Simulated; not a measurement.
# The cost of calculations on C4H6F2O

C4H6F2O (SMILES FC1(F)CCOC1) has 13 atoms, and is taken here as neutral and with spin multiplicity 1. A run at the CCSD(T)/def2-TZVPP level (301 basis functions) needed 11 min, on 4 threads of an Intel Xeon Platinum 8259CL (Cascade Lake).

Neighbour distances: C–F 1.36 Å, C–O 1.41 to 1.42 Å, C–C 1.52 to 1.53 Å, C–H 1.09 to 1.10 Å. Single points, run with an electronic-structure code. Hardware for each run: 4 threads of an Intel Xeon Platinum 8259CL (Cascade Lake).

| Method | Basis | Energy (hartree) | Correlation energy (hartree) | HOMO–LUMO gap (eV) | Dipole (D) | Wall time | Notes |
| --- | --- | --- | --- | --- | --- | --- | --- |
| BLYP-D4 | def2-TZVPP (301 functions) | −431.03029 | – | 6.58 | – | 2.8 s |  |
| revPBE-D4 | def2-TZVPP (301 functions) | −431.00828 | – | 6.68 | – | 2.9 s |  |
| B97M-V | def2-TZVPP (301 functions) | −431.02765 | – | 7.34 | – | 10 s |  |
| r²SCAN-D4 | def2-TZVPP (301 functions) | −430.90993 | – | 7.61 | 1.58 | 6.0 s | also forces |
| HSE06-D4 | def2-TZVPP (301 functions) | −430.65135 | – | 8.36 | – | 4.6 s |  |
| PBE0-D4 | def2-TZVPP (301 functions) | −430.67227 | – | 9.14 | – | 4.1 s |  |
| r²SCAN0-D4 | def2-TZVPP (301 functions) | −430.85833 | – | 9.84 | – | 6.0 s |  |
| B2PLYP | def2-TZVPP (301 functions) | −430.82010 | – | – | – | 8.5 s | 7 frozen orbitals |
| MP2 | def2-QZVPP (579 functions) | −430.39486 | −1.49995 | – | – | 38 s | 7 frozen orbitals |
| RPA@PBE | def2-TZVPP (301 functions) | −430.96490 | −2.16853 | – | – | 12 s | 7 frozen orbitals |
| CCSD(T) | def2-TZVPP (301 functions) | −430.35159 | −1.47546 | – | – | 11 min | 7 frozen orbitals |

At the same numerical settings on the same kind of machine, B2PLYP/def2-TZVPP took about 3.0 times as long as BLYP-D4/def2-TZVPP, RPA@PBE/def2-TZVPP about 4.3 times and CCSD(T)/def2-TZVPP about 240 times. No ratio to BLYP-D4/def2-TZVPP is drawn for r²SCAN-D4/def2-TZVPP or MP2/def2-QZVPP, since the runs differ in settings.

The CCSD(T)/def2-TZVPP run was launched with `dft run in.yaml --threads 4 --pin off --events-out ev --progress --plain --max-ram 11315MiB`.

Times are wall-clock times, each measured once on a shared host, where other jobs can slow it. The program was a development build of December 2026, and later builds may differ in speed. Unless noted, its times include a search for a lower state from other starts. Results belong to these settings; their convergence is not shown here.
